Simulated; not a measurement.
# C4H7ClSi: results and run times by method

C4H7ClSi (SMILES C#CC[SiH2]CCl) has 13 atoms, and is taken here as neutral and with spin multiplicity 1. A run at the r²SCAN-D4/def2-SVP level (127 basis functions) finished in 1.2 s, on 2 threads of an Intel Xeon 6975P-C (Granite Rapids). Every run below took under ten seconds.

Neighbour distances include: C–Cl 1.79 Å, Si–C 1.91 Å, C–C 1.20 to 1.44 Å, Si–H 1.46 to 1.47 Å. Single points, computed with an electronic-structure code. Each run used 2 threads of an Intel Xeon 6975P-C (Granite Rapids).

| Method | Basis | Energy (hartree) | HOMO–LUMO gap (eV) | Wall time | Notes |
| --- | --- | --- | --- | --- | --- |
| r²SCAN-D4 | def2-SVP (127 functions) | −905.75670 | 6.40 | 1.2 s | no search from other starts |
| HF | STO-3G (45 functions) | −893.82019 | – | 0.18 s |  |

No cost ratio is given, since the runs differ in settings.

The r²SCAN-D4/def2-SVP run was launched with `dft run input.yaml --threads 2 --pin off --max-ram 5220MiB --events-out events.jsonl --progress --plain --runs-dir runs`.

Each time is the wall time of a single run on a shared host, where other jobs can slow it. The times of the program are those of a development build of December 2026. Unless noted, its times include a search for a lower state from other starts. Results belong to these settings; their convergence is not shown here.
